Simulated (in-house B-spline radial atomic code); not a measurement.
[The picture that belongs here is missing.]

U⁶²⁺ (Z = 92, 30 electrons) in the configuration [He] 2s1 2p6 3s2 3p6 3d10 4s2 4p1 (open shells shared over both j by 2j + 1). Level of theory: Dirac-Hartree-Fock, average of configuration, Fermi nucleus, basis-set limit. Computed with an in-house B-spline radial code.

The plot shows the radial probability densities P² (large components) of 4p1/2, 2s and 4p3/2.

**Which curve belongs to which orbital?**

A is 4p1/2; B is 4p3/2; C is 2s. 2s: outer maximum at 0.0484 bohr, ⟨r⟩ = 0.0564 bohr, 1 node, eigenvalue −26.01 keV; 4p1/2: outer maximum at 0.276 bohr, ⟨r⟩ = 0.278 bohr, 2 nodes, eigenvalue −4426 eV; 4p3/2: outer maximum at 0.301 bohr, ⟨r⟩ = 0.301 bohr, 2 nodes, eigenvalue −4098 eV.

Timing: the calculation behind this took 0.49 s (wall time) on one thread (processor not recorded).
